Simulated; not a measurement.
# AlB3P4 at 3 levels of theory: results, times and hardware

The system is a crystal of composition AlB3P4. A run at the HSE06 level (8 atoms, 6×6×6 k mesh) needed 9.7 min, on 4 threads of an Intel Xeon at 2.5 GHz (Skylake/Cascade Lake). Every run below took under ten minutes.

Cell: 8 atoms, space group R3m, edges of 11.422 Å, angles of 16.9°, 13.70 Å³ per atom. Single points with forces, stress and bands on a path, computed with an electronic-structure code. Settings: no spin polarisation. Each one ran with 4 threads of an Intel Xeon at 2.5 GHz (Skylake/Cascade Lake).
- PBE (plane waves to 420 eV with PAW; 8×8×8 mesh): 12 s; gap 0.02 eV, pressure 1.1 GPa, largest force 0.270 eV/Å
- r²SCAN (plane waves to 500 eV with PAW; 8×8×8 mesh; also fields on a grid): 24 s; gap 0.21 eV, pressure 0.0 GPa, largest force 0.003 eV/Å
- HSE06 (plane waves to 420 eV with PAW; 6×6×6 mesh): 9.7 min; gap 0.64 eV, pressure −1.1 GPa, largest force 0.106 eV/Å

No ratio to PBE is drawn for r²SCAN or HSE06, since the runs differ in settings.

Starting cell: 8 atoms, space group R3m, edges of 11.489 Å, angles of 16.8°, 13.76 Å³ per atom. Relaxation of cell and atoms, run with an electronic-structure code. Settings: plane waves to 500 eV with PAW; an 8×8×8 k mesh; no spin polarisation. r²SCAN took 68 s on 4 threads of an Intel Xeon at 2.5 GHz (Skylake/Cascade Lake). Result: relaxed volume 13.70 Å³/atom, gap 0.21 eV.

The HSE06 run was launched with `dft run input.yaml --threads 4 --pin off --max-ram 6451MiB --backend cpu --events-out ev --progress --plain --runs-dir out`.

Each time is the wall time of a single run on a shared host, where other jobs can slow it. The times of the program are those of a development build of December 2026. Gaps are read on the k mesh, which can miss the band edges. Results belong to these settings; their convergence is not shown here.
